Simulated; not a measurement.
# Pb4S3: results and run times by method

Pb4S3 has 7 atoms, and is taken here as neutral and with spin multiplicity 1. A run at the CCSD(T)/def2-SVP level (158 basis functions) finished in 95 s, on 4 threads of an Arm Neoverse V1, building on an earlier run. Every run below took under five minutes.

Neighbour distances: Pb–Pb 3.26 to 3.42 Å, Pb–S 2.48 to 2.80 Å. Single points, run with an electronic-structure code. Settings: no search from other starts; core potential; started from an earlier run. Each one ran with 4 threads of an Arm Neoverse V1.

| Method | Basis | Energy (hartree) | Correlation energy (hartree) | HOMO–LUMO gap (eV) | Dipole (D) | Wall time | Notes |
| --- | --- | --- | --- | --- | --- | --- | --- |
| PBE-D4 | def2-TZVP (311 functions) | −1966.06428 | – | 1.27 | 2.17 | 8.0 s | also forces |
| r²SCAN-D4 | def2-TZVP (311 functions) | −1966.69924 | – | 1.50 | – | 17 s |  |
| HF | def2-TZVP (311 functions) | −1960.20391 | – | 6.31 | – | 17 s |  |
| B3LYP-D4 | def2-TZVP (311 functions) | −1966.75304 | – | 2.21 | – | 17 s |  |
| HSE06-D4 | def2-TZVP (311 functions) | −1965.98620 | – | 1.84 | – | 17 s |  |
| PBE0-D4 | def2-TZVP (311 functions) | −1966.00885 | – | 2.54 | – | 17 s |  |
| MP2 | def2-TZVP (311 functions) | −1962.34722 | −2.14329 | – | – | 23 s | 31 frozen orbitals |
| CCSD(T) | def2-SVP (158 functions) | −1960.62924 | −0.85630 | – | – | 95 s | 31 frozen orbitals |

No ratio to PBE-D4/def2-TZVP is drawn for the higher levels, since the runs differ in settings.

The CCSD(T)/def2-SVP run was launched with `dft run in.yaml --threads 4 --pin off --events-out ev --progress --plain --max-ram 4787MiB`.

Times are wall-clock times, each measured once on a shared host, where other jobs can slow it. The times of the program are those of a development build of December 2026. Results belong to these settings; their convergence is not shown here.
